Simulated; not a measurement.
# How long does PBE0 take for Sn31H36?

Sn31H36 has 67 atoms, and is taken here as neutral and with spin multiplicity 1. A run at the PBE0-D4/def2-SVP level (986 basis functions) finished in 28 s, on one NVIDIA H100 GPU and 11 threads of an AMD EPYC 7R13 (Zen 3), building on an earlier run. Every run below took under a minute.

Neighbour distances: Sn–Sn 2.80 to 2.82 Å, Sn–H 1.72 to 1.73 Å. Single points, computed with an electronic-structure code. Settings: def2-SVP (986 functions); no search from other starts; density fitting; core potential; started from an earlier run. Hardware for each run: one NVIDIA H100 GPU and 11 threads of an AMD EPYC 7R13 (Zen 3).

| Method | Energy (hartree) | HOMO–LUMO gap (eV) | Dipole (D) | Wall time | Notes |
| --- | --- | --- | --- | --- | --- |
| PBE-D4 | −6665.72677 | 2.70 | – | 12 s |  |
| r²SCAN-D4 | −6668.26266 | 3.06 | 0.20 | 18 s | also forces |
| PBE0-D4 | −6666.10158 | 4.18 | 0.21 | 28 s | also forces |

No ratio to PBE-D4 is drawn for r²SCAN-D4 or PBE0-D4, since the runs differ in settings.

The PBE0-D4 run was launched with `dft run in.yaml --threads 11 --pin off --events-out ev --progress --plain --max-ram 174080MiB --backend cuda --devices 0, --max-vram 75GiB`.

Each time is the wall time of a single run on a host shared with other jobs, which makes it rough. The times of the program are those of a development build of December 2026. The results hold for the settings shown, and need not be converged.
